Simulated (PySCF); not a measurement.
The cost of calculations on B2SiH5Br

B2SiH5Br (SMILES BB[SiH2]Br) has 9 atoms, and is taken here as neutral and with spin multiplicity 1. An NMR calculation at the PBE0/pcSseg-1 level (124 basis functions) took 18 s in PySCF, on 1 thread of an Arm Neoverse N1.

Neighbour distances include: Si–Br 2.25 Å, B–Si 1.96 Å, B–B 1.60 Å, Si–H 1.47 Å. NMR calculation with field gradients, computed with PySCF 2.14.0 (with in-house routines). Settings: pcSseg-1 (124 functions); density fitting. PBE0 took 18 s on 1 thread of an Arm Neoverse N1. Result: mean H shielding 23.24 ppm, HOMO–LUMO gap 5.22 eV.

Neighbour distances include: Si–Br 2.25 Å, B–Si 1.96 Å, B–B 1.60 Å, Si–H 1.47 Å. Single point, computed with PySCF 2.14.0. Settings: cc-pVDZ (98 functions). TPSSh took 23 s on 1 thread of an Arm Neoverse V1. Result: energy −2916.25150 hartree, HOMO–LUMO gap 4.21 eV, dipole 2.02 D.

The TPSSh/cc-pVDZ run was launched with:
    OMP_NUM_THREADS=1 python input.py

Times are wall-clock times, each measured once on a host shared with other jobs, which makes it rough. The results hold for the settings shown, and need not be converged.
